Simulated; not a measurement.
# How long does CCSD(T) take for Na3Cl3?

Na3Cl3 has 6 atoms, and is taken here with a charge of −1 and with spin multiplicity 2. A run at the CCSD(T)/def2-SVPD level (135 basis functions) took 77 s, on 4 threads of an Intel Xeon Platinum 8488C (Sapphire Rapids), building on an earlier run. Every run below took under five minutes.

Neighbour distances: Na–Cl 2.61 to 2.71 Å, Na–Na 3.31 to 3.67 Å. Single points, computed with an electronic-structure code. Settings: unrestricted; no search from other starts. Each one ran with 4 threads of an Intel Xeon Platinum 8488C (Sapphire Rapids).

| Method | Basis | Energy (hartree) | Correlation energy (hartree) | Wall time | Notes |
| --- | --- | --- | --- | --- | --- |
| PBE-D4 | def2-TZVPD (243 functions) | −1866.97136 | – | 6.5 s | started from an earlier run; also forces |
| r²SCAN-D4 | def2-TZVPD (243 functions) | −1867.70881 | – | 9.5 s | started from an earlier run |
| HF | STO-3G (54 functions) | −1843.36551 | – | 0.45 s |  |
| BHLYP-D4 | def2-TZVPD (243 functions) | −1867.87043 | – | 16 s | started from an earlier run |
| HSE06-D4 | def2-TZVPD (243 functions) | −1867.08955 | – | 14 s | started from an earlier run |
| PBE0-D4 | def2-TZVPD (243 functions) | −1867.12804 | – | 14 s | started from an earlier run |
| MP2 | def2-TZVPD (243 functions) | −1865.56434 | −1.10185 | 9.5 s | 18 frozen orbitals; started from an earlier run |
| CCSD(T) | def2-SVPD (135 functions) | −1864.38795 | −0.53287 | 77 s | 18 frozen orbitals; started from an earlier run |

No ratio to PBE-D4/def2-TZVPD is drawn for the higher levels, since the runs differ in settings. The highest filled level lies above zero in at least one run, where the extra charge is then held only by the finite basis.

The CCSD(T)/def2-SVPD run was launched with `dft run in.yaml --threads 4 --pin off --events-out ev --progress --plain --max-ram 4787MiB`.

Each time is the wall time of a single run on a host shared with other jobs, which makes it rough. The program was a development build of December 2026, and later builds may differ in speed. The results hold for the settings shown, and need not be converged.
